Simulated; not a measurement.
# Timings for Na2CrO4: PBE and r²SCAN

The system is a periodic cell of composition Na2CrO4. A run at the r²SCAN level (14 atoms, 4×4×3 k mesh) finished in 71 s, on 1 thread of an Arm Neoverse V2. Every run below took under five minutes.

Cell: 14 atoms, space group P-1, edges of 5.564, 5.765 and 8.813 Å, angles of 83.1°, 73° and 65.8°, 17.61 Å³ per atom. Single points with forces, stress, populations and field gradients, computed with an electronic-structure code. Settings: a 4×4×3 k mesh; no spin polarisation. Hardware for each run: 1 thread of an Arm Neoverse V2.
- PBE (plane waves to 420 eV with PAW; also fields on a grid): 33 s; gap 2.83 eV, pressure −1.2 GPa, largest force 0.591 eV/Å
- r²SCAN (plane waves to 500 eV with PAW): 71 s; gap 3.10 eV, pressure −4.1 GPa, largest force 1.158 eV/Å

No cost ratio is given, since the runs differ in settings. The forces show that the atoms are well away from equilibrium.

The r²SCAN run was launched with `dft run input.yaml --threads 1 --pin off --max-ram 2560MiB --backend cpu --events-out ev --progress --plain --runs-dir out`.

Times are wall-clock times, each measured once on a host shared with other jobs, which makes it rough. The program was a development build of December 2026, and later builds may differ in speed. Gaps are read on the k mesh, which can miss the band edges. The results hold for the settings shown, and need not be converged.
